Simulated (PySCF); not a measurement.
C6H8O2S at 2 levels of theory: results, times and hardware

C6H8O2S (SMILES O=COC1CCC(=S)C1) has 17 atoms, and is taken here as neutral and with spin multiplicity 1. A TDDFT calculation at the PBE0/def2-SVPD level (257 basis functions) needed 44 s in PySCF, on 1 thread of an Arm Neoverse V2. Every run below took under a minute.

Neighbour distances: C–S 1.62 Å, C–O 1.19 to 1.44 Å, C–C 1.50 to 1.53 Å, C–H 1.09 to 1.10 Å. TDDFT calculations with polarisability, computed with PySCF 2.14.0 (with in-house routines). Settings: density fitting. Each run used 1 thread of an Arm Neoverse V2.

Method  Basis                      Lowest singlet excitation (eV)  HOMO–LUMO gap (eV)  Wall time  Notes
LDA     def2-SVP (170 functions)   2.28                            2.04                25 s       1 singlet; also fields on a grid
PBE0    def2-SVPD (257 functions)  2.47                            4.23                44 s       6 singlets and 2 triplets

No cost ratio is given, since the runs differ in settings.

Each time is the wall time of a single run on a host shared with other jobs, which makes it rough. The results hold for the settings shown, and need not be converged.
